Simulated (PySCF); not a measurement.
# C3H3ClN2Si: results and run times by method

C3H3ClN2Si (SMILES N#C[SiH](C#N)CCl) has 10 atoms, and is taken here as neutral and with spin multiplicity 1. An NMR calculation at the CAM-B3LYP/pcSseg-1 level (148 basis functions) finished in 25 s in PySCF, on 1 thread of an Arm Neoverse N1. Every run below took under a minute.

Neighbour distances include: C–Cl 1.79 Å, Si–C 1.85 to 1.88 Å, C–N 1.16 Å, Si–H 1.48 Å. NMR calculations, computed with PySCF 2.14.0 (with in-house routines). Settings: pcSseg-1 (148 functions); density fitting. Hardware for each run: 1 thread of an Arm Neoverse N1.
- LDA: 21 s; mean C shielding 89.8 ppm, mean H shielding 27.08 ppm, HOMO–LUMO gap 4.95 eV
- KT2: 27 s; mean C shielding 102.9 ppm, mean H shielding 27.56 ppm, HOMO–LUMO gap 5.08 eV
- CAM-B3LYP: 25 s; mean C shielding 91.6 ppm, mean H shielding 27.90 ppm, HOMO–LUMO gap 9.86 eV
- LC-ωPBE: 33 s; mean C shielding 96.2 ppm, mean H shielding 27.93 ppm, HOMO–LUMO gap 12.44 eV
- mPW1PW91: 18 s; mean C shielding 93.9 ppm, mean H shielding 27.80 ppm, HOMO–LUMO gap 7.38 eV

With matching settings and hardware, mPW1PW91 took about 0.87 times as long as LDA. A ratio under one can come from fewer iterations or a quieter host.

Each time is the wall time of a single run on a host shared with other jobs, which makes it rough. Results belong to these settings; their convergence is not shown here.
